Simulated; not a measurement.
# How long does HSE06 take for Si215As?

The system is a supercell of composition Si215As with a charge of +1 per cell. A run at the HSE06 level (216 atoms, 1×1×1 shifted k mesh) needed 3.8 min, on one NVIDIA GB200 GPU and 8 threads of an Arm Neoverse V2. Every run below took under five minutes.

Cell: 216 atoms, edges of 16.298 Å, angles of 90°, 20.04 Å³ per atom. Single point with forces, populations and analysis of states, run with an electronic-structure code. Settings: plane waves to 420 eV with PAW; a 1×1×1 shifted k mesh; no spin polarisation; symmetry off. HSE06 took 3.8 min on one NVIDIA GB200 GPU and 8 threads of an Arm Neoverse V2. Result: gap 1.44 eV, largest force 0.047 eV/Å.

Starting cell: 216 atoms, edges of 16.298 Å, angles of 90°, 20.04 Å³ per atom. Its atoms' positions may differ from those above. Relaxation of the atoms, run with an electronic-structure code. Further output: populations. Settings: plane waves to 420 eV with PAW; a 1×1×1 shifted k mesh; no spin polarisation; symmetry off. PBEsol took 9.9 s on one NVIDIA GB200 GPU and 8 threads of an Arm Neoverse V2. Result: gap 0.75 eV.

The HSE06 run was launched with `dft run in.yaml --threads 8 --pin off --max-ram 118750MiB --runs-dir r --events-out ev --progress --plain --backend cuda --devices 0, --max-vram 170GiB`.

Times are wall-clock times, each measured once on a host shared with other jobs, which makes it rough. Other jobs may have used the GPU too. The times of the program are those of a development build of December 2026. Gaps lie between the cell's highest filled and lowest empty level on the k mesh. Results belong to these settings; their convergence is not shown here.
